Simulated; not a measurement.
# How long does r²SCAN take for GaAlBCl?

GaAlBCl has 4 atoms, and is taken here with a charge of +1 and with spin multiplicity 2. A run at the r²SCAN-D4/def2-SVP level (82 basis functions) finished in 12 s, on 1 thread of an Intel Xeon 6975P-C (Granite Rapids). Every run below took under a minute.

Neighbour distances: Ga–Cl 2.70 Å, Al–Cl 2.39 Å, B–Cl 1.74 Å, Al–B 2.11 Å. Single points, computed with an electronic-structure code. Settings: unrestricted. Each run used 1 thread of an Intel Xeon 6975P-C (Granite Rapids).

| Method | Basis | Energy (hartree) | Wall time | Notes |
| --- | --- | --- | --- | --- |
| r²SCAN-D4 | def2-SVP (82 functions) | −2651.41916 | 12 s | no search from other starts |
| HF | STO-3G (41 functions) | −2618.67022 | 8.1 s |  |

No ratio is drawn from the two times, since the runs differ in settings. ⟨S²⟩ of the unrestricted determinant reaches 2.10, against 0.75 for a pure spin state.

The r²SCAN-D4/def2-SVP run was launched with `dft run input.yaml --threads 1 --pin off --max-ram 2610MiB --events-out events.jsonl --progress --plain --runs-dir runs`.

Each time is the wall time of a single run on a shared host, where other jobs can slow it. The program was a development build of December 2026, and later builds may differ in speed. Unless noted, its times include a search for a lower state from other starts. Results belong to these settings; their convergence is not shown here.
